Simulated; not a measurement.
# SiH2SOCl at 12 levels of theory: results, times and hardware

SiH2SOCl (SMILES O[Si]Cl.[SH-]) has 6 atoms, and is taken here with a charge of −1 and with spin multiplicity 1. A run at the CCSD(T)/6-31G* level (76 basis functions) took 4.5 s, on 1 thread of an Intel Xeon at 2.7 GHz.

Neighbour distances: Si–Cl 2.11 Å, Si–O 1.64 Å, S–H 1.35 Å, O–H 0.96 Å. No bond of normal length joins SiHOCl and HS, which come within 2.76 Å. Single points, computed with an electronic-structure code. Settings: 6-31G* (76 functions). Each run used 1 thread of an Intel Xeon at 2.7 GHz.

| Method | Energy (hartree) | Correlation energy (hartree) | Wall time | Notes |
| --- | --- | --- | --- | --- |
| PBE-D4 | −1223.74819 | – | 3.9 s |  |
| PBEsol | −1221.63870 | – | 4.2 s |  |
| B97M-V | −1224.01781 | – | 11 s |  |
| r²SCAN-D4 | −1224.21112 | – | 6.0 s |  |
| HF | −1221.99258 | – | 1.0 s |  |
| B3LYP-D3(BJ) | −1224.39207 | – | 3.6 s |  |
| HSE06 | −1223.81143 | – | 4.2 s |  |
| ωB97M-V | −1224.24890 | – | 8.1 s |  |
| B2PLYP | −1223.83609 | – | 3.0 s | 16 frozen orbitals |
| MP2 | −1222.49729 | −0.50472 | 1.7 s | 16 frozen orbitals |
| RPA@PBE | −1222.77409 | −0.83605 | 8.4 s | 16 frozen orbitals |
| CCSD(T) | −1222.55367 | −0.56109 | 4.5 s | 16 frozen orbitals |

At the same numerical settings on the same kind of machine, B2PLYP took about 0.37 times as long as ωB97M-V, and MP2 about 0.21 times. A ratio under one can come from fewer iterations or a quieter host. No ratio to ωB97M-V is drawn for RPA@PBE or CCSD(T), because of different settings or searches for a lower state. MP2 gives 90 % of the correlation energy of CCSD(T).

The CCSD(T) run was launched with `dft run molecule.yaml --threads 1 --pin off --max-ram 2610MiB --events-out events.jsonl --progress --plain --runs-dir runs`.

Each time is the wall time of a single run on a host shared with other jobs, which makes it rough. The times of the program are those of a development build of December 2026. Unless noted, its times include a search for a lower state from other starts. Results belong to these settings; their convergence is not shown here.
